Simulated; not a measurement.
# CH5GaOTe: results and run times by method

CH5GaOTe has 9 atoms, and is taken here as neutral and with spin multiplicity 1. A run at the r²SCAN-D4/def2-SVP level (111 basis functions) took 1.9 s, on 2 threads of an Arm Neoverse V2.

Neighbour distances: Te–O 2.01 Å, Ga–O 1.75 Å, Te–H 1.65 Å, C–H 1.08 to 1.09 Å. No bond of normal length joins CH4 and GaHTeO, which come within 3.00 Å. Single points, run with an electronic-structure code. Each run used 2 threads of an Arm Neoverse V2.
- r²SCAN-D4 (def2-SVP, 111 functions; no search from other starts; core potential): 1.9 s; energy −2308.90934 hartree
- HF (STO-3G, 60 functions): 2.8 s; energy −8562.11466 hartree

No cost ratio is given, since the runs differ in settings.

The r²SCAN-D4/def2-SVP run was launched with `dft run input.yaml --threads 2 --pin off --max-ram 4350MiB --events-out events.jsonl --progress --plain --runs-dir runs`.

Times are wall-clock times, each measured once on a shared host, where other jobs can slow it. The times of the program are those of a development build of December 2026. Unless noted, its times include a search for a lower state from other starts. The results hold for the settings shown, and need not be converged.
